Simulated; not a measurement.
BSiH5OF2: results and run times by method

BSiH5OF2 has 10 atoms, and is taken here as neutral and with spin multiplicity 1. A geometry optimisation at the B3LYP/def2-SVP level (99 basis functions) needed 96 s, on 2 threads of an Arm Neoverse V1. Every run below took under five minutes.

Neighbour distances at the start include: Si–O 1.69 Å, B–F 1.32 to 1.33 Å, B–O 1.37 Å, Si–H 1.48 to 1.49 Å. No bond of normal length joins BSiH3OF2 and H2, which come within 2.20 Å. Geometry optimisation, computed with an electronic-structure code. Settings: def2-SVP (99 functions). B3LYP took 96 s on 2 threads of an Arm Neoverse V1. Result: energy −592.14217 hartree, dipole 1.92 D.

Neighbour distances at the start include: Si–O 1.68 Å, B–F 1.32 Å, B–O 1.37 Å, Si–H 1.49 Å. No bond of normal length joins BSiH3OF2 and H2, which come within 2.19 Å. Geometry optimisation, computed with an electronic-structure code. Settings: def2-SVP (99 functions). PBE0 took 9.6 s on 2 threads of an Intel Xeon 6975P-C (Granite Rapids). Result: energy −591.67670 hartree, dipole 1.88 D.

The B3LYP run was launched with:
    dft run input.yaml --threads 2 --pin off --max-ram 3072MiB --backend cpu --events-out ev --progress --plain --runs-dir out

Each time is the wall time of a single run on a host shared with other jobs, which makes it rough. The times of the program are those of a development build of December 2026. Unless noted, its times include a search for a lower state from other starts. The results hold for the settings shown, and need not be converged.
